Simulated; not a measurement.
C6H15NSi at 11 levels of theory: results, times and hardware

C6H15NSi (SMILES C=CN([SiH3])C(C)(C)C) has 23 atoms, and is taken here as neutral and with spin multiplicity 1. A run at the CCSD(T)/def2-TZVPP level (469 basis functions) finished in 42 s, on one NVIDIA H100 GPU and 4 threads of an AMD EPYC 7R13 (Zen 3). Every run below took under a minute.

Neighbour distances include: Si–N 1.74 Å, C–N 1.39 to 1.48 Å, C–C 1.33 to 1.53 Å, Si–H 1.48 to 1.49 Å. Single points, computed with an electronic-structure code. Hardware for each run: one NVIDIA H100 GPU and 4 threads of an AMD EPYC 7R13 (Zen 3).

Method        Basis                       Energy (hartree)  Correlation energy (hartree)  HOMO–LUMO gap (eV)  Dipole (D)  Wall time  Notes
BLYP-D4       def2-TZVPP (469 functions)  −581.89703        –                             4.47                –           9.5 s
revPBE-D4     def2-TZVPP (469 functions)  −581.92625        –                             4.50                –           4.6 s
B97M-V        def2-TZVPP (469 functions)  −581.94840        –                             4.99                –           7.5 s
r²SCAN-D4     def2-TZVPP (469 functions)  −581.81800        –                             4.91                1.77        8.5 s      also forces
CAM-B3LYP-D4  def2-TZVPP (469 functions)  −581.87954        –                             8.84                –           9.0 s
HSE06-D4      def2-TZVPP (469 functions)  −581.52819        –                             5.76                –           7.0 s
PBE0-D4       def2-TZVPP (469 functions)  −581.55442        –                             6.53                –           6.5 s
B2PLYP        def2-TZVPP (469 functions)  −581.62416        –                             –                   –           8.5 s      12 frozen orbitals
MP2           def2-QZVPP (919 functions)  −580.91402        −1.46477                      –                   –           8.5 s      12 frozen orbitals
RPA@PBE       def2-TZVPP (469 functions)  −581.65952        −2.32104                      –                   –           7.5 s      12 frozen orbitals
CCSD(T)       def2-TZVPP (469 functions)  −580.94507        −1.51859                      –                   –           42 s       12 frozen orbitals

No ratio to BLYP-D4/def2-TZVPP is drawn for the higher levels, because of different settings or a GPU on a shared host.

The CCSD(T)/def2-TZVPP run was launched with:
    dft run in.yaml --threads 4 --pin off --events-out ev --progress --plain --max-ram 66560MiB --backend cuda --devices 0, --max-vram 37GiB

Times are wall-clock times, each measured once on a host shared with other jobs, which makes it rough. Other jobs may have used the GPU too. The times of the program are those of a development build of December 2026. Unless noted, its times include a search for a lower state from other starts. The results hold for the settings shown, and need not be converged.
